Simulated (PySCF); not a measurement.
# C2HBrF: results and run times by method

C2HBrF (SMILES C#CF.[Br-]) has 5 atoms, and is taken here with a charge of −1 and with spin multiplicity 1. An NMR calculation at the PBE0/aug-pcSseg-2 level (258 basis functions) finished in 56 s in PySCF, on 1 thread of an Arm Neoverse N1. Every run below took under a minute.

Neighbour distances: C–F 1.29 Å, C–C 1.20 Å, C–H 1.09 Å. No bond of normal length joins C2HF and Br, which come within 2.42 Å. TDDFT calculation with polarisability, run with PySCF 2.14.0 (with in-house routines). Settings: def2-TZVPD (180 functions); density fitting. CAM-B3LYP (6 singlets and 2 triplets) took 27 s on 1 thread of an Arm Neoverse N1. Result: lowest singlet excitation 4.65 eV, HOMO–LUMO gap 6.19 eV.

The geometry is the same as above. NMR calculation with field gradients and a triplet excitation, computed with PySCF 2.14.0 (with in-house routines). Settings: aug-pcSseg-2 (258 functions); density fitting. PBE0 took 56 s on 1 thread of an Arm Neoverse N1. Result: mean C shielding 126.1 ppm, mean H shielding 23.43 ppm, HOMO–LUMO gap 3.92 eV.

Each time is the wall time of a single run on a shared host, where other jobs can slow it. Results belong to these settings; their convergence is not shown here.
